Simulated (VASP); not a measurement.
# Cd3O at 2 levels of theory: results, times and hardware

The system is a crystal of composition Cd3O. A run at the r²SCAN level (8 atoms, 9×9×9 k mesh) needed 47 min in VASP, with 1 MPI rank on an Intel Xeon.

Starting cell: 8 atoms, space group R-3c, edges of 6.319 Å, angles of 58.7°, 21.62 Å³ per atom. Relaxation of cell and atoms, computed with VASP 6.6.1. Settings: plane waves to 600 eV with PAW (Cd, O); a 3×3×3 k mesh; no spin polarisation. PBE took 19 min with 1 MPI rank on an Intel Xeon Platinum 8488C (Sapphire Rapids). Result: relaxed volume 18.96 Å³/atom, no gap.

Another cell: 8 atoms, space group R-3c, edges of 6.015 Å, angles of 57.6°, 18.19 Å³ per atom. Single point with forces and stress, computed with VASP 6.6.1. Settings: plane waves to 660 eV with PAW (Cd, O); a 9×9×9 k mesh; no spin polarisation. r²SCAN took 47 min with 1 MPI rank on an Intel Xeon. Result: no gap, pressure 0.6 GPa, largest force 0.034 eV/Å.

The time of r²SCAN includes a first step with PBE, which took 13 min.

Each step of the r²SCAN run was launched with `mpirun -np 1 vasp_std > vasp.out`.

Each time is the wall time of a single run on a shared host, where other jobs can slow it. Results belong to these settings; their convergence is not shown here.
